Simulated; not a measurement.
# Timings for C6H12O2: PBE, RPA@PBE and more

C6H12O2 (SMILES COC(=O)C(C)(C)C) has 20 atoms, and is taken here as neutral and with spin multiplicity 3, which need not be its ground state. A run at the RPA@PBE/def2-SVPD level (262 basis functions) took 48 s, on 2 threads of an AMD EPYC 7R13 (Zen 3).

Neighbour distances: C–O 1.20 to 1.42 Å, C–C 1.52 to 1.53 Å, C–H 1.09 Å. Single points, run with an electronic-structure code.
- PBE-D4 (aug-cc-pVDZ, 292 functions; restricted open-shell; also forces): 10 s on one NVIDIA H100 GPU and 2 threads of an AMD EPYC 7R13 (Zen 3); energy −385.70962 hartree, dipole 0.86 D
- RPA@PBE (def2-SVPD, 262 functions; 8 frozen orbitals; unrestricted; density fitting): 48 s on 2 threads of an AMD EPYC 7R13 (Zen 3); energy −385.42664 hartree, correlation energy −2.02846 hartree

No cost ratio is given, since the runs differ in hardware and settings.

Another geometry was used too. Neighbour distances: C–O 1.20 to 1.43 Å, C–C 1.53 to 1.54 Å, C–H 1.09 Å. Single point with forces, run with an electronic-structure code. Settings: def2-TZVP (320 functions); unrestricted. B3LYP-D4 took 22 s on 4 threads of an Arm Neoverse V1. Result: energy −386.31970 hartree, dipole 0.76 D.

The RPA@PBE/def2-SVPD run was launched with `dft run in.yaml --threads 2 --pin off --events-out ev --progress --plain --max-ram 20480MiB --backend cpu`.

Times are wall-clock times, each measured once on a host shared with other jobs, which makes it rough. Other jobs may have used the GPU too. The times of the program are those of a development build of December 2026. Unless noted, its times include a search for a lower state from other starts. Results belong to these settings; their convergence is not shown here.
